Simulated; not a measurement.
# TaSi3 at 9 levels of theory: results, times and hardware

TaSi3 has 4 atoms, and is taken here with a charge of −1 and with spin multiplicity 1. A run at the CCSD(T)/def2-TZVPPD level (203 basis functions) needed 90 s, on 4 threads of an Arm Neoverse V2, building on an earlier run. Every run below took under five minutes.

Neighbour distances: Ta–Si 2.44 to 3.37 Å, Si–Si 2.35 to 2.56 Å. Single points, run with an electronic-structure code. Settings: no search from other starts; core potential; started from an earlier run. Each one ran with 4 threads of an Arm Neoverse V2.

| Method | Basis | Energy (hartree) | Correlation energy (hartree) | HOMO–LUMO gap (eV) | Wall time | Notes |
| --- | --- | --- | --- | --- | --- | --- |
| PBE-D4 | def2-TZVPD (172 functions) | −925.04093 | – | 0.12 | 2.8 s |  |
| revPBE-D4 | def2-TZVPD (172 functions) | −925.33982 | – | 0.14 | 2.7 s |  |
| r²SCAN-D4 | def2-TZVPD (172 functions) | −925.36159 | – | 0.28 | 5.5 s |  |
| PBE0-D4 | def2-TZVPD (172 functions) | −925.04440 | – | 1.57 | 3.8 s |  |
| r²SCAN0-D4 | def2-TZVPD (172 functions) | −925.28245 | – | 1.66 | 7.0 s |  |
| r²SCANh-D4 | def2-TZVPD (172 functions) | −925.32933 | – | 0.83 | 7.5 s |  |
| MP2 | def2-TZVPD (172 functions) | −923.73573 | −0.71487 | – | 9.5 s | 15 frozen orbitals |
| RPA@PBE | def2-TZVPD (172 functions) | −924.05463 | −1.11050 | – | 8.5 s | 15 frozen orbitals |
| CCSD(T) | def2-TZVPPD (203 functions) | −923.84894 | −0.82689 | – | 90 s | 15 frozen orbitals |

No ratio to PBE-D4/def2-TZVPD is drawn for the higher levels, because of different settings or a start from an earlier run. The highest filled level lies above zero in at least one run, where the extra charge is then held only by the finite basis. The T1 diagnostic reaches 0.067, so coupled cluster is less dependable here than usual.

The CCSD(T)/def2-TZVPPD run was launched with `dft run in.yaml --threads 4 --pin off --events-out ev --progress --plain --max-ram 3916MiB`.

Times are wall-clock times, each measured once on a shared host, where other jobs can slow it. The program was a development build of December 2026, and later builds may differ in speed. The results hold for the settings shown, and need not be converged.
